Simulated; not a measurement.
HSeO2F at 2 levels of theory: results, times and hardware

HSeO2F (SMILES O=[Se+]O.[F-]) has 5 atoms, and is taken here as neutral and with spin multiplicity 1. A run at the r²SCAN-D4/def2-SVP level (79 basis functions) needed 1.9 s, on 1 thread of an Arm Neoverse V2.

Neighbour distances: Se–O 1.57 to 1.78 Å, O–H 0.96 Å. No bond of normal length joins F and HSeO2, which come within 1.84 Å. Single points, run with an electronic-structure code. Each one ran with 1 thread of an Arm Neoverse V2.

Method     Basis                    Energy (hartree)  Wall time  Notes
r²SCAN-D4  def2-SVP (79 functions)  −2651.66977       1.9 s      no search from other starts
HF         STO-3G (34 functions)    −2619.56027       0.24 s

No ratio is drawn from the two times, since the runs differ in settings.

The r²SCAN-D4/def2-SVP run was launched with:
    dft run input.yaml --threads 1 --pin off --max-ram 2610MiB --events-out events.jsonl --progress --plain --runs-dir runs

Each time is the wall time of a single run on a shared host, where other jobs can slow it. The program was a development build of December 2026, and later builds may differ in speed. Unless noted, its times include a search for a lower state from other starts. Results belong to these settings; their convergence is not shown here.
